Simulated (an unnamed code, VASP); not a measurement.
Cd5Ge8F8: results and run times by method

The system is an interface cell of composition Cd5Ge8F8. A run at the HSE06 level (21 atoms, 6×6×1 k mesh) took 39 s in the unnamed code, on one NVIDIA H100 GPU and 2 threads of an AMD EPYC 7R13 (Zen 3).

Cell: 21 atoms, edges of 4.074, 4.074 and 27.712 Å, angles of 90°, 90° and 120°. Single points, computed with the unnamed code. Settings: no spin polarisation. Hardware for each run: one NVIDIA H100 GPU and 2 threads of an AMD EPYC 7R13 (Zen 3).

Method  Basis                         k mesh  Gap (eV)  Largest force (eV/Å)  Wall time  Notes
r²SCAN  PAW (an earlier set), 500 eV  9×9×1   none      0.192                 14 s       also forces
HSE06   PAW (an earlier set), 420 eV  6×6×1   none      –                     39 s

No cost ratio is given, since the runs differ in settings.

The cell is the same as above. Single point with forces and stress, run with VASP 6.6.1. Settings: plane waves to 520 eV with PAW (Cd, F, Ge_d); a 9×9×1 k mesh; no spin polarisation; PBE. Result: no gap, largest force 0.052 eV/Å.

Times are wall-clock times, each measured once on a host shared with other jobs, which makes it rough. Other jobs may have used the GPU too. The unnamed code was a development build of December 2026, and later builds may differ in speed. Results belong to these settings; their convergence is not shown here.
